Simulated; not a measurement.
# The cost of calculations on Ta23RuO60

The system is a supercell of composition Ta23RuO60. A run at the HSE06 level (84 atoms, 1×1×1 k mesh) took 78 s, on one NVIDIA H100 GPU and 4 threads of an AMD EPYC 7R13 (Zen 3), building on an earlier run.

Cell: 84 atoms, edges of 13.272, 13.272 and 10.709 Å, angles of 90°, 90° and 50.9°, 17.42 Å³ per atom. Single points with forces, computed with an electronic-structure code. Settings: a 1×1×1 k mesh; spin-polarised; total moment held. Each one ran with one NVIDIA H100 GPU and 4 threads of an AMD EPYC 7R13 (Zen 3).
- PBEsol (plane waves to 420 eV with PAW (an earlier set); started from an earlier run): 6.6 s; gap 0.50 eV, largest force 0.027 eV/Å, net moment 3.00 μB
- r²SCAN (plane waves to 500 eV with PAW (an earlier set)): 8.2 s; gap 1.19 eV, largest force 0.272 eV/Å, net moment 3.00 μB
- HSE06 (plane waves to 420 eV with PAW (an earlier set); started from an earlier run; also populations, field gradients and analysis of states): 78 s; gap 2.48 eV, largest force 0.761 eV/Å, net moment 3.00 μB

No ratio to PBEsol is drawn for r²SCAN or HSE06, since the runs differ in settings. The gap is 1.98 eV wider with HSE06 than with PBEsol.

Times are wall-clock times, each measured once on a host shared with other jobs, which makes it rough. Other jobs may have used the GPU too. The program was a development build of December 2026, and later builds may differ in speed. With spin, its times can include a search for a lower state. Gaps lie between the cell's highest filled and lowest empty level on the k mesh. The results hold for the settings shown, and need not be converged.
